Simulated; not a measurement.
# CsLiN2H4 at 2 levels of theory: results, times and hardware

The system is a periodic cell of composition CsLiN2H4. A run at the r²SCAN level (24 atoms, 5×5×4 k mesh) needed 99 s, on 1 thread of an Arm Neoverse V1. Every run below took under five minutes.

Cell: 24 atoms, space group P6_222, edges of 6.503, 6.503 and 8.511 Å, angles of 90°, 90° and 120°, 12.99 Å³ per atom. Single points with forces, stress, populations and field gradients, run with an electronic-structure code. Settings: a 5×5×4 k mesh; no spin polarisation. Each run used 1 thread of an Arm Neoverse V1.
- PBE (plane waves to 420 eV with PAW): 46 s; gap 2.02 eV, pressure −0.2 GPa, largest force 0.101 eV/Å
- r²SCAN (plane waves to 500 eV with PAW): 99 s; gap 2.53 eV, pressure −1.8 GPa, largest force 0.213 eV/Å

No ratio is drawn from the two times, since the runs differ in settings.

The r²SCAN run was launched with `dft run input.yaml --threads 1 --pin off --max-ram 2560MiB --backend cpu --events-out ev --progress --plain --runs-dir out`.

Each time is the wall time of a single run on a shared host, where other jobs can slow it. The times of the program are those of a development build of December 2026. Gaps are read on the k mesh, which can miss the band edges. Results belong to these settings; their convergence is not shown here.
